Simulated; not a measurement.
# Timings for P4S5: PBE, r²SCAN and more

The system is a crystal of composition P4S5. A run at the r²SCAN level (18 atoms, 5×3×5 k mesh) took 1.9 min, on 1 thread of an Intel Xeon 6975P-C (Granite Rapids). Every run below took under five minutes.

Cell: 18 atoms, space group P2_1, edges of 6.554, 11.162 and 6.901 Å, angles of 90°, 111.7° and 90°, 26.06 Å³ per atom. Single points with forces and stress, run with an electronic-structure code. Settings: no spin polarisation.
- PBE (plane waves to 420 eV with PAW; 5×3×5 mesh; also populations, fields on a grid and field gradients): 66 s on 1 thread of an Intel Xeon 6975P-C (Granite Rapids); gap 2.41 eV, pressure 2.0 GPa, largest force 0.502 eV/Å
- PBEsol (plane waves to 420 eV with PAW; 4×2×4 mesh): 27 s on 4 threads of an Arm Neoverse N1; gap 2.33 eV, pressure 0.3 GPa, largest force 0.384 eV/Å
- r²SCAN (plane waves to 500 eV with PAW; 5×3×5 mesh; also populations and field gradients): 1.9 min on 1 thread of an Intel Xeon 6975P-C (Granite Rapids); gap 2.71 eV, pressure 0.5 GPa, largest force 0.149 eV/Å

No ratio to PBE is drawn for r²SCAN, since the runs differ in settings.

The r²SCAN run was launched with `dft run input.yaml --threads 1 --pin off --max-ram 2560MiB --backend cpu --events-out ev --progress --plain --runs-dir out`.

Each time is the wall time of a single run on a host shared with other jobs, which makes it rough. The times of the program are those of a development build of December 2026. Gaps are read on the k mesh, which can miss the band edges. The results hold for the settings shown, and need not be converged.
